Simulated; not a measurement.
# Timings for B3Sb3: PBE, CCSD(T) and more

B3Sb3 has 6 atoms, and is taken here as neutral and with spin multiplicity 1. A run at the CCSD(T)/def2-SVP level (120 basis functions) needed 25 s, on 4 threads of an Arm Neoverse V2, building on an earlier run. Every run below took under a minute.

Neighbour distances: Sb–Sb 2.93 Å, B–Sb 2.18 to 2.46 Å, B–B 1.55 to 1.75 Å. Single points, computed with an electronic-structure code. Settings: no search from other starts; core potential; started from an earlier run. Each run used 4 threads of an Arm Neoverse V2.

| Method | Basis | Energy (hartree) | Correlation energy (hartree) | HOMO–LUMO gap (eV) | Dipole (D) | Wall time | Notes |
| --- | --- | --- | --- | --- | --- | --- | --- |
| PBE-D4 | def2-TZVP (243 functions) | −795.22961 | – | 1.97 | – | 3.7 s |  |
| r²SCAN-D4 | def2-TZVP (243 functions) | −795.57034 | – | 2.20 | 2.35 | 10 s | also forces |
| HF | def2-TZVP (243 functions) | −791.78341 | – | 7.59 | – | 7.5 s |  |
| CAM-B3LYP-D4 | def2-TZVP (243 functions) | −795.20988 | – | 5.32 | – | 7.5 s |  |
| PBE0-D4 | def2-TZVP (243 functions) | −795.26242 | – | 3.41 | – | 8.0 s |  |
| r²SCANh-D4 | def2-TZVP (243 functions) | −795.52946 | – | 2.74 | – | 10 s |  |
| MP2 | def2-TZVP (243 functions) | −793.15694 | −1.37352 | – | – | 7.5 s | 15 frozen orbitals |
| RPA@PBE | def2-TZVP (243 functions) | −793.56786 | −1.84676 | – | – | 13 s | 15 frozen orbitals |
| CCSD(T) | def2-SVP (120 functions) | −792.35021 | −0.67055 | – | – | 25 s | 15 frozen orbitals |

No ratio to PBE-D4/def2-TZVP is drawn for the higher levels, because of different settings or a start from an earlier run.

The CCSD(T)/def2-SVP run was launched with `dft run in.yaml --threads 4 --pin off --events-out ev --progress --plain --max-ram 4787MiB`.

Each time is the wall time of a single run on a shared host, where other jobs can slow it. The times of the program are those of a development build of December 2026. The results hold for the settings shown, and need not be converged.
